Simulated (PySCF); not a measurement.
# C4H9NO2Si: results and run times by method

C4H9NO2Si (SMILES CC(=O)NC=CO[SiH3]) has 17 atoms, and is taken here as neutral and with spin multiplicity 1. An NMR calculation at the PBE0/pcSseg-1 level (188 basis functions) needed 25 s in PySCF, on 1 thread of an Arm Neoverse V1.

Neighbour distances include: Si–O 1.68 Å, C–O 1.21 to 1.35 Å, C–N 1.37 to 1.39 Å, C–C 1.34 to 1.51 Å. NMR calculations, run with PySCF 2.14.0 (with in-house routines). Settings: pcSseg-1 (188 functions); density fitting. Each run used 1 thread of an Arm Neoverse V1.
- KT2: 42 s; mean C shielding 80.9 ppm, mean H shielding 26.86 ppm, HOMO–LUMO gap 4.07 eV
- PBE0 (continuum solvent, dichloromethane): 25 s; mean C shielding 73.7 ppm, mean H shielding 26.77 ppm, HOMO–LUMO gap 6.07 eV

No cost ratio is given, since the runs differ in settings.

Times are wall-clock times, each measured once on a host shared with other jobs, which makes it rough. Results belong to these settings; their convergence is not shown here.
